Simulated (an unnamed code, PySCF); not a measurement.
# Timings for C7H10N: r²SCAN and more

C7H10N (SMILES C[NH2+]c1ccccc1) has 18 atoms, and is taken here with a charge of +1 and with spin multiplicity 1. An NMR calculation at the PBE0/pcSseg-1 level (186 basis functions) finished in PySCF.

Neighbour distances: C–N 1.48 Å, C–C 1.38 to 1.39 Å, N–H 1.03 Å, C–H 1.08 to 1.09 Å. Single points, computed with the unnamed code. Each one ran with 4 threads of an Arm Neoverse V1.

| Method | Basis | Energy (hartree) | Wall time | Notes |
| --- | --- | --- | --- | --- |
| r²SCAN-D4 | def2-SVP (162 functions) | −326.83802 | 2.2 s | no search from other starts |
| HF | STO-3G (50 functions) | −321.22473 | 0.24 s |  |

No ratio is drawn from the two times, since the runs differ in settings.

Neighbour distances: C–N 1.48 Å, C–C 1.38 to 1.39 Å, N–H 1.03 Å, C–H 1.08 to 1.09 Å. NMR calculation, computed with PySCF 2.14.0 (with in-house routines). Settings: pcSseg-1 (186 functions); density fitting; PBE0. Result: mean C shielding 65.7 ppm, mean H shielding 25.30 ppm, HOMO–LUMO gap 6.95 eV.

The r²SCAN-D4/def2-SVP run was launched with `dft run input.yaml --threads 4 --pin off --max-ram 7830MiB --events-out events.jsonl --progress --plain --runs-dir runs`.

Each time is the wall time of a single run on a shared host, where other jobs can slow it. The times of the unnamed code are those of a development build of December 2026. Unless noted, its times include a search for a lower state from other starts. The results hold for the settings shown, and need not be converged.
